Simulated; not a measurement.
# What PBE and r²SCAN cost for NbGaF4

The system is a crystal of composition NbGaF4. A run at the r²SCAN level (6 atoms, 6×6×12 k mesh) took 15 s, on 1 thread of an AMD EPYC 9R45 (Zen 5).

Starting cell: 6 atoms, space group Cmmm, edges of 6.203, 6.203 and 2.757 Å, angles of 90°, 90° and 92.5°, 17.66 Å³ per atom. Relaxation of cell and atoms, computed with an electronic-structure code. Settings: plane waves to 420 eV with PAW; a 6×6×12 k mesh; no spin polarisation. PBE took 55 s on 1 thread of an AMD EPYC 9R45 (Zen 5). Result: relaxed volume 16.90 Å³/atom, no gap.

Another cell: 6 atoms, space group Cmmm, edges of 6.068, 6.068 and 2.755 Å, angles of 90°, 90° and 91.5°, 16.90 Å³ per atom. Single point with forces and stress, computed with an electronic-structure code. Settings: plane waves to 500 eV with PAW; a 6×6×12 k mesh; no spin polarisation. r²SCAN took 15 s on 1 thread of an AMD EPYC 9R45 (Zen 5). Result: no gap, pressure −2.7 GPa, largest force 0.212 eV/Å.

The r²SCAN run was launched with `dft run input.yaml --threads 1 --pin off --max-ram 2560MiB --backend cpu --events-out ev --progress --plain --runs-dir out`.

Each time is the wall time of a single run on a shared host, where other jobs can slow it. The times of the program are those of a development build of December 2026. The results hold for the settings shown, and need not be converged.
